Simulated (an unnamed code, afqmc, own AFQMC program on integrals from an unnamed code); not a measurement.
# Timings for AlBH2: PBE and more

AlBH2 has 4 atoms, and is taken here with a charge of +1 and with spin multiplicity 2.

Neighbour distances: Al–B 2.06 Å, B–H 1.20 Å. Single points, computed with the unnamed code.

| Method | Basis | Energy (hartree) | Correlation energy (hartree) | Wall time | Hardware | Notes |
| --- | --- | --- | --- | --- | --- | --- |
| PBE | 6-31G (26 functions) | −267.89270 | – | 1.6 s | 1 thread, Intel Xeon at 2.8 GHz | unrestricted |
| r²SCAN | 6-31G (26 functions) | −268.02603 | – | 3.2 s | 1 thread, Intel Xeon at 2.8 GHz | unrestricted |
| HF | 6-31G (26 functions) | −267.40912 | – | 0.48 s | 1 thread, Intel Xeon at 2.8 GHz | unrestricted |
| B3LYP | 6-31G (26 functions) | −268.10799 | – | 2.2 s | 1 thread, Intel Xeon at 2.8 GHz | unrestricted |
| PBE0 | 6-31G (26 functions) | −267.92522 | – | 2.1 s | 1 thread, Intel Xeon at 2.8 GHz | unrestricted |
| ωB97M-V | 6-31G (26 functions) | −268.04643 | – | 9.0 s | 1 thread, Intel Xeon at 2.8 GHz | unrestricted |
| PBE-QIDH | 6-31G (26 functions) | −267.80319 | – | 2.7 s | 1 thread, Intel Xeon at 2.8 GHz | 6 frozen orbitals; unrestricted |
| MP2 | 6-31++G** (54 functions) | −267.53015 | −0.10577 | 3.4 s | 1 thread, Intel Xeon at 2.8 GHz | 6 frozen orbitals; restricted open-shell; also forces |
| RPA@PBE | 6-31G (26 functions) | −267.55226 | −0.15332 | 2.6 s | 1 thread, Intel Xeon at 2.8 GHz | 6 frozen orbitals; unrestricted |
| CCSD(T) | 6-31G (26 functions) | −267.49663 | −0.08751 | 1.6 s | 1 thread, Intel Xeon at 2.8 GHz | 6 frozen orbitals; unrestricted |
| CCSD(T) | cc-pVTZ (92 functions) | −267.60879 | −0.15344 | 3.7 s | 1 × NVIDIA H100 + 2 threads, AMD EPYC 7R13 (Zen 3) | 6 frozen orbitals; unrestricted; also forces |
| CCSD(T) | def2-QZVPP (187 functions) | −267.61934 | −0.15971 | 25 s | 4 threads, Arm Neoverse V2 | 6 frozen orbitals; unrestricted |
| BCCD(T) | 6-31G (26 functions) | −267.49663 | −0.08751 | 1.7 s | 1 thread, Intel Xeon at 2.8 GHz | 6 frozen orbitals; unrestricted |
| CCSDT | def2-SVP (42 functions) | −267.47107 | −0.13704 | 5.5 s | 1 thread, Intel Xeon at 2.8 GHz | 6 frozen orbitals; restricted open-shell |
| CCSDT(Q) | 6-31G (26 functions) | −267.49720 | −0.08807 | 4.2 s | 1 thread, Intel Xeon at 2.8 GHz | 6 frozen orbitals; unrestricted |
| CCSDTQ | 6-31G (26 functions) | −267.49721 | −0.08809 | 26 s | 1 thread, Intel Xeon at 2.8 GHz | 6 frozen orbitals; unrestricted |
| full CI | 6-31G (26 functions) | −267.49721 | – | 13 s | 1 thread, Intel Xeon at 2.8 GHz | 6 frozen orbitals; restricted open-shell |

No ratio to PBE/6-31G is drawn for the higher levels, because of different hardware or settings or searches for a lower state. CCSDTQ/6-31G lies 0.58 millihartree below CCSD(T)/6-31G.

Another geometry was used too. Neighbour distances: Al–B 2.24 Å, B–H 1.21 Å. Single point, run with afqmc (an in-house AFQMC program). Settings: cc-pVQZ (174 functions); unrestricted; 7 correlated electrons; integrals made beforehand. AFQMC/CISD (phaseless, with the CISD trial state; statistical error 0.14 millihartree) result: energy −267.62062 hartree.

The AFQMC/CISD/cc-pVQZ run was launched with `afqmc ham --method phaseless --trial cisd --walkers 200 --populations 10 --least-time 60 --time-step 0.005 --steps-per-block 50 --equilibration-blocks 28 --max-blocks 4000 --target-error 0.00016 --factor-cut 1e-05 --start spin_pure --seed 4263 --release-times 0.24,0.51,0.99,1.62,2.4 --release-step 0.03 --release-every 3 --taylor-order 6`.

Times are wall-clock times, each measured once on a shared host, where other jobs can slow it. Other jobs may have used the GPU too. The times of the unnamed code are those of a development build of December 2026. Unless noted, its times include a search for a lower state from other starts. Results belong to these settings; their convergence is not shown here.
